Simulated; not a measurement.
# The cost of calculations on C4H7ClO2S

C4H7ClO2S (SMILES CC(=CCl)S(C)(=O)=O) has 15 atoms, and is taken here as neutral and with spin multiplicity 3, which need not be its ground state. A run at the PBE0/def2-SVPD level (236 basis functions) took 9.9 s, on 4 threads of an Arm Neoverse V2. Every run below took under a minute.

Neighbour distances include: S–O 1.47 Å, C–Cl 1.73 Å, C–S 1.80 Å, C–C 1.34 to 1.49 Å. Single point, run with an electronic-structure code. Settings: def2-SVPD (236 functions); unrestricted. PBE0 took 9.9 s on 4 threads of an Arm Neoverse V2. Result: energy −1164.15965 hartree.

Another geometry was used too. Neighbour distances include: S–O 1.44 Å, C–Cl 1.71 Å, C–S 1.81 to 1.82 Å, C–C 1.32 to 1.48 Å. Single point, computed with an electronic-structure code. Settings: def2-SVP (155 functions); unrestricted; no search from other starts. r²SCAN-D4 took 4.8 s on 4 threads of an Arm Neoverse V2. Result: energy −1164.53155 hartree.

The PBE0/def2-SVPD run was launched with `dft run input.yaml --threads 4 --pin off --max-ram 7830MiB --events-out events.jsonl --progress --plain --runs-dir runs`.

Times are wall-clock times, each measured once on a host shared with other jobs, which makes it rough. The times of the program are those of a development build of December 2026. Unless noted, its times include a search for a lower state from other starts. Results belong to these settings; their convergence is not shown here.
